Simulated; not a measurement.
# C2H4FGaO: results and run times by method

C2H4FGaO has 9 atoms, and is taken here as neutral and with spin multiplicity 1. A run at the CCSD(T)/def2-TZVPP level (228 basis functions) took 45 s, on 4 threads of an Intel Xeon 6975P-C (Granite Rapids). Every run below took under a minute.

Neighbour distances include: Ga–O 1.83 Å, C–F 1.40 Å, C–O 1.39 Å, C–C 1.51 Å. Single points, computed with an electronic-structure code. Each one ran with 4 threads of an Intel Xeon 6975P-C (Granite Rapids).

| Method | Basis | Energy (hartree) | Correlation energy (hartree) | HOMO–LUMO gap (eV) | Dipole (D) | Wall time | Notes |
| --- | --- | --- | --- | --- | --- | --- | --- |
| PBE-D4 | def2-TZVPP (228 functions) | −2178.10989 | – | 4.03 | 1.30 | 2.1 s | also forces |
| r²SCAN-D4 | def2-TZVPP (228 functions) | −2178.53359 | – | 4.45 | 1.41 | 3.3 s | also forces |
| PBE0-D4 | def2-TZVPP (228 functions) | −2178.15156 | – | 5.86 | – | 1.9 s |  |
| ωB97M-V | def2-TZVPP (228 functions) | −2178.48652 | – | 9.75 | 1.27 | 6.0 s | also forces |
| ωB97X-V | def2-TZVPP (228 functions) | −2178.41032 | – | 9.96 | – | 4.2 s |  |
| B2PLYP | def2-TZVPP (228 functions) | −2178.13560 | – | – | – | 3.8 s | 13 frozen orbitals |
| MP2 | def2-QZVPP (437 functions) | −2177.13779 | −1.34016 | – | – | 17 s | 13 frozen orbitals |
| CCSD(T) | def2-TZVPP (228 functions) | −2176.83065 | −1.08463 | – | – | 45 s | 13 frozen orbitals |

At the same numerical settings on the same kind of machine, r²SCAN-D4/def2-TZVPP took about 1.6 times as long as PBE-D4/def2-TZVPP, and ωB97M-V/def2-TZVPP about 2.9 times. No ratio to PBE-D4/def2-TZVPP is drawn for the other higher levels, since the runs differ in settings.

The CCSD(T)/def2-TZVPP run was launched with `dft run in.yaml --threads 4 --pin off --events-out ev --progress --plain --max-ram 10444MiB`.

Times are wall-clock times, each measured once on a shared host, where other jobs can slow it. The program was a development build of December 2026, and later builds may differ in speed. Unless noted, its times include a search for a lower state from other starts. The results hold for the settings shown, and need not be converged.
